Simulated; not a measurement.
# CH5AlSe: results and run times by method

CH5AlSe (SMILES [CH3][AlH][SeH]) has 8 atoms, and is taken here as neutral and with spin multiplicity 1. A run at the CCSD(T)/def2-TZVP level (146 basis functions) needed 60 s, on 2 threads of an AMD EPYC (Zen 3). Every run below took under five minutes.

Neighbour distances include: Al–Se 2.32 Å, Al–C 1.95 Å, Se–H 1.47 Å, Al–H 1.59 Å. Single points, computed with an electronic-structure code. Hardware for each run: 2 threads of an AMD EPYC (Zen 3).
- PBE0 (def2-TZVPD, 182 functions; also forces): 15 s; energy −2684.71168 hartree, HOMO–LUMO gap 6.21 eV, dipole 1.64 D
- CCSD(T) (def2-TZVP, 146 functions; 15 frozen orbitals): 60 s; energy −2683.18566 hartree, correlation energy −0.57543 hartree

No cost ratio is given, since the runs differ in settings.

Another geometry was used too. Neighbour distances include: Al–Se 2.32 Å, Al–C 1.98 Å, Se–H 1.44 Å, Al–H 1.54 Å. Single point, computed with an electronic-structure code. Settings: def2-SVP (89 functions); no search from other starts. r²SCAN-D4 took 3.9 s on 2 threads of an AMD EPYC (Zen 3). Result: energy −2684.66821 hartree.

The CCSD(T)/def2-TZVP run was launched with `dft run input.yaml --threads 2 --pin off --max-ram 4350MiB --events-out events.jsonl --progress --plain --runs-dir runs`.

Each time is the wall time of a single run on a host shared with other jobs, which makes it rough. The program was a development build of December 2026, and later builds may differ in speed. Unless noted, its times include a search for a lower state from other starts. Results belong to these settings; their convergence is not shown here.
